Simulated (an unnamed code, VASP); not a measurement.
Timings for AsTe2: r²SCAN

The system is a crystal of composition AsTe2. A run at the r²SCAN level (3 atoms, 12×10×6 k mesh) took 45 s in the unnamed code, on 1 thread of an Intel Xeon at 2.7 GHz.

Starting cell: 3 atoms, space group Pmmm, edges of 3.158, 3.966 and 7.409 Å, angles of 90°, 30.93 Å³ per atom. Relaxation of cell and atoms, computed with VASP 6.6.1. Settings: plane waves to 500 eV with PAW (As, Te); a 12×10×6 k mesh; no spin polarisation; PBE. Result: relaxed volume 32.03 Å³/atom, no gap.

A busy host probably lengthened the run of PBE.

Another cell: 3 atoms, space group Pmmm, edges of 3.038, 3.948 and 8.022 Å, angles of 90°, 32.07 Å³ per atom. Single point with forces and stress, run with the unnamed code. Settings: plane waves to 500 eV with PAW; a 12×10×6 k mesh; no spin polarisation. r²SCAN took 45 s on 1 thread of an Intel Xeon at 2.7 GHz. Result: no gap, pressure −0.8 GPa, largest force 0.116 eV/Å.

The r²SCAN run was launched with:
    dft run input.yaml --threads 1 --pin off --max-ram 2560MiB --backend cpu --events-out ev --progress --plain --runs-dir out

Times are wall-clock times, each measured once on a shared host, where other jobs can slow it. The unnamed code was a development build of December 2026, and later builds may differ in speed. The results hold for the settings shown, and need not be converged.
